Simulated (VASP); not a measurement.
# Timings for TmBi: PBE and r²SCAN

The system is a crystal of composition TmBi. A run at the r²SCAN level (2 atoms, 8×8×8 k mesh) needed 42 min in VASP, with 1 MPI rank on an Intel Xeon.

Cell: 2 atoms, space group F-43m, edges of 5.086 Å, angles of 60°, 46.52 Å³ per atom. Single points with populations, run with VASP 6.6.1. Settings: spin-polarised.
- PBE (plane waves to 600 eV with PAW (Bi_d, Tm); 6×6×6 mesh): 3.6 min with 1 MPI rank on an AMD EPYC (Zen 5); no gap, pressure −0.8 GPa, net moment 2.00 μB
- r²SCAN (plane waves to 800 eV with PAW (Bi_d, Tm); 8×8×8 mesh): 42 min with 1 MPI rank on an Intel Xeon; no gap, pressure −6.1 GPa, net moment 1.98 μB

No ratio is drawn from the two times, since the runs differ in hardware and settings. The time of r²SCAN includes a first step with PBE, which took 7.8 min.

Each step of the r²SCAN run was launched with `mpirun -np 1 vasp_std > vasp.out`.

Times are wall-clock times, each measured once on a shared host, where other jobs can slow it. Some runs may not have reached the lowest state. The results hold for the settings shown, and need not be converged.
